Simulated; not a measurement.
# C4H5OPS at 3 levels of theory: results, times and hardware

C4H5OPS (SMILES COc1pccs1) has 12 atoms, and is taken here as neutral and with spin multiplicity 1. A run at the CCSD(T)/def2-SVP level (131 basis functions) finished in 16 s, on 4 threads of an Arm Neoverse V1. Every run below took under a minute.

Neighbour distances include: C–S 1.73 to 1.74 Å, C–P 1.75 to 1.78 Å, C–O 1.34 to 1.42 Å, C–C 1.37 Å. Single points, run with an electronic-structure code. Hardware for each run: 4 threads of an Arm Neoverse V1.
- MP2 (def2-TZVPP, 309 functions; 15 frozen orbitals): 8.4 s; energy −968.78234 hartree, correlation energy −1.20637 hartree
- CCSD(T) (def2-SVP, 131 functions; 15 frozen orbitals): 16 s; energy −968.10792 hartree, correlation energy −1.05588 hartree

No ratio is drawn from the two times, since the runs differ in settings.

Another geometry was used too. Neighbour distances include: C–S 1.72 to 1.73 Å, C–P 1.72 to 1.77 Å, C–O 1.35 to 1.41 Å, C–C 1.35 Å. Single point, run with an electronic-structure code. Settings: def2-SVP (131 functions); no search from other starts. r²SCAN-D4 took 1.9 s on 4 threads of an Arm Neoverse V1. Result: energy −969.59133 hartree.

The CCSD(T)/def2-SVP run was launched with `dft run input.yaml --threads 4 --pin off --max-ram 7830MiB --events-out events.jsonl --progress --plain --runs-dir runs`.

Times are wall-clock times, each measured once on a host shared with other jobs, which makes it rough. The times of the program are those of a development build of December 2026. Unless noted, its times include a search for a lower state from other starts. Results belong to these settings; their convergence is not shown here.
